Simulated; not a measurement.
# BSi2H5OClF: results and run times by method

BSi2H5OClF (SMILES FB(Cl)[SiH2]O[SiH3]) has 11 atoms, and is taken here as neutral and with spin multiplicity 1. A run at the CCSD(T)/def2-TZVPP level (289 basis functions) took 4.9 min, on 4 threads of an Arm Neoverse V2. Every run below took under ten minutes.

Neighbour distances include: B–Cl 1.76 Å, Si–O 1.63 to 1.64 Å, B–Si 2.03 Å, B–F 1.32 Å. Single points, computed with an electronic-structure code. Each one ran with 4 threads of an Arm Neoverse V2.

| Method | Basis | Energy (hartree) | Correlation energy (hartree) | HOMO–LUMO gap (eV) | Dipole (D) | Wall time | Notes |
| --- | --- | --- | --- | --- | --- | --- | --- |
| LDA | def2-TZVPP (289 functions) | −1237.10790 | – | 4.14 | – | 1.6 s |  |
| BLYP-D4 | def2-TZVPP (289 functions) | −1242.37490 | – | 4.37 | – | 2.8 s |  |
| B97M-V | def2-TZVPP (289 functions) | −1242.08721 | – | 4.88 | – | 13 s |  |
| r²SCAN-D4 | def2-TZVPP (289 functions) | −1242.22488 | – | 4.85 | 0.41 | 6.0 s | also forces |
| CAM-B3LYP-D4 | def2-TZVPP (289 functions) | −1242.37752 | – | 9.11 | – | 4.8 s |  |
| HSE06-D4 | def2-TZVPP (289 functions) | −1241.76586 | – | 5.78 | – | 4.6 s |  |
| PBE0-D4 | def2-TZVPP (289 functions) | −1241.79668 | – | 6.56 | – | 4.2 s |  |
| PBE-QIDH | def2-TZVPP (289 functions) | −1241.51423 | – | – | – | 7.5 s | 18 frozen orbitals |
| MP2 | x2c-TZVPPall (289 functions) | −1243.33980 | −1.00584 | – | – | 12 s | 18 frozen orbitals; also forces |
| RPA@PBE | def2-TZVPP (289 functions) | −1241.16376 | −1.67401 | – | – | 6.5 s | 18 frozen orbitals |
| CCSD(T) | def2-TZVPP (289 functions) | −1240.67527 | −1.10105 | – | – | 4.9 min | 18 frozen orbitals |

At the same numerical settings on the same kind of machine, PBE-QIDH/def2-TZVPP took about 4.8 times as long as LDA/def2-TZVPP, RPA@PBE/def2-TZVPP about 4.2 times and CCSD(T)/def2-TZVPP about 190 times. No ratio to LDA/def2-TZVPP is drawn for r²SCAN-D4/def2-TZVPP or MP2/x2c-TZVPPall, since the runs differ in settings.

The CCSD(T)/def2-TZVPP run was launched with `dft run in.yaml --threads 4 --pin off --events-out ev --progress --plain --max-ram 10444MiB`.

Each time is the wall time of a single run on a shared host, where other jobs can slow it. The times of the program are those of a development build of December 2026. Unless noted, its times include a search for a lower state from other starts. The results hold for the settings shown, and need not be converged.
